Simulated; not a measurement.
# C9H16B at 3 levels of theory: results, times and hardware

C9H16B has 26 atoms, and is taken here with a charge of +1 and with spin multiplicity 3, which need not be its ground state. A run at the PBE0-D4/def2-TZVP level (406 basis functions) needed 21 s, on one NVIDIA H100 GPU and 2 threads of an AMD EPYC 7R13 (Zen 3).

Neighbour distances: C–C 1.50 to 1.55 Å, B–C 1.61 to 1.91 Å, C–H 1.10 to 1.12 Å, B–H 1.23 Å. Single points, run with an electronic-structure code. Settings: def2-TZVP (406 functions); unrestricted; no search from other starts; density fitting. Each run used one NVIDIA H100 GPU and 2 threads of an AMD EPYC 7R13 (Zen 3).
- PBE-D4 (started from an earlier run): 16 s; energy −376.69752 hartree
- PBE0-D4: 21 s; energy −376.74960 hartree
- r²SCANh-D4 (started from an earlier run): 15 s; energy −376.96081 hartree

No ratio to PBE-D4 is drawn for PBE0-D4 or r²SCANh-D4, because of different settings or a start from an earlier run.

The PBE0-D4 run was launched with `dft run in.yaml --threads 2 --pin off --events-out ev --progress --plain --max-ram 32768MiB --backend cuda --devices 0, --max-vram 18GiB`.

Each time is the wall time of a single run on a host shared with other jobs, which makes it rough. Other jobs may have used the GPU too. The times of the program are those of a development build of December 2026. Results belong to these settings; their convergence is not shown here.
